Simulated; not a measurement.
# Timings for Sc2GeTe4: PBE and r²SCAN

The system is a crystal of composition Sc2GeTe4. A run at the r²SCAN level (7 atoms, 6×8×6 k mesh) needed 3.0 min, on 1 thread of an Arm Neoverse V1. Every run below took under ten minutes.

Cell: 7 atoms, space group P2/m, edges of 7.140, 4.151 and 7.400 Å, angles of 90°, 107.8° and 90°, 29.84 Å³ per atom. Single points with forces and stress, run with an electronic-structure code. Settings: a 6×8×6 k mesh; no spin polarisation. Each one ran with 1 thread of an Arm Neoverse V1.
- PBE (plane waves to 420 eV with PAW; also bands on a path, DOS, Bader charges, populations and fields on a grid): 7.2 min; gap 0.42 eV, pressure 0.0 GPa, largest force 0.007 eV/Å
- r²SCAN (plane waves to 500 eV with PAW): 3.0 min; gap 0.72 eV, pressure −0.4 GPa, largest force 0.068 eV/Å

No ratio is drawn from the two times, since the runs differ in settings.

The r²SCAN run was launched with `dft run input.yaml --threads 1 --pin off --max-ram 2560MiB --backend cpu --events-out ev --progress --plain --runs-dir out`.

Each time is the wall time of a single run on a shared host, where other jobs can slow it. The program was a development build of December 2026, and later builds may differ in speed. Gaps are read on the k mesh, which can miss the band edges. The results hold for the settings shown, and need not be converged.
